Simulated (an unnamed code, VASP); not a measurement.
# The cost of calculations on GeSi2

The system is a crystal of composition GeSi2. A run at the HSE06 level (6 atoms, 6×6×2 k mesh) took 49 s in the unnamed code, on 4 threads of an Arm Neoverse N1.

Cell: 6 atoms, space group P-3m1, edges of 3.899, 3.899 and 9.554 Å, angles of 90°, 90° and 120°, 20.97 Å³ per atom. Single points with forces and stress, run with the unnamed code. Settings: no spin polarisation.
- PBE (plane waves to 420 eV with PAW; 6×6×2 mesh): 1.8 s on 4 threads of an Arm Neoverse N1; gap 0.52 eV, pressure 1.9 GPa, largest force 0.083 eV/Å
- r²SCAN (plane waves to 500 eV with PAW; 12×12×4 mesh; also bands on a path and fields on a grid): 12 s on 4 threads of an Arm Neoverse V1; gap 0.63 eV, pressure 0.0 GPa, largest force 0.001 eV/Å
- HSE06 (plane waves to 420 eV with PAW; 6×6×2 mesh): 49 s on 4 threads of an Arm Neoverse N1; gap 1.06 eV, pressure 0.0 GPa, largest force 0.034 eV/Å
- PBE0 (plane waves to 420 eV with PAW; 6×6×2 mesh; also bands on a path): 82 s on 4 threads of an Arm Neoverse V1; gap 1.70 eV, pressure −0.1 GPa, largest force 0.030 eV/Å

At the same numerical settings on the same kind of machine, HSE06 took about 27 times as long as PBE. No ratio to PBE is drawn for r²SCAN or PBE0, since the runs differ in hardware and settings. From PBE to HSE06 the gap goes from 0.52 to 1.06 eV.

Starting cell: 6 atoms, space group P-3m1, edges of 3.928, 3.928 and 9.620 Å, angles of 90°, 90° and 120°, 21.42 Å³ per atom. Relaxation of cell and atoms, computed with VASP 6.6.1. Settings: plane waves to 550 eV with PAW (Ge_d, Si); a 12×12×4 k mesh; no spin polarisation. r²SCAN result: relaxed volume 20.89 Å³/atom, gap 0.77 eV.

The HSE06 run was launched with `dft run input.yaml --threads 4 --pin off --max-ram 4608MiB --backend cpu --events-out ev --progress --plain --runs-dir out`.

Each time is the wall time of a single run on a shared host, where other jobs can slow it. The unnamed code was a development build of December 2026, and later builds may differ in speed. Gaps are read on the k mesh, which can miss the band edges. Results belong to these settings; their convergence is not shown here.
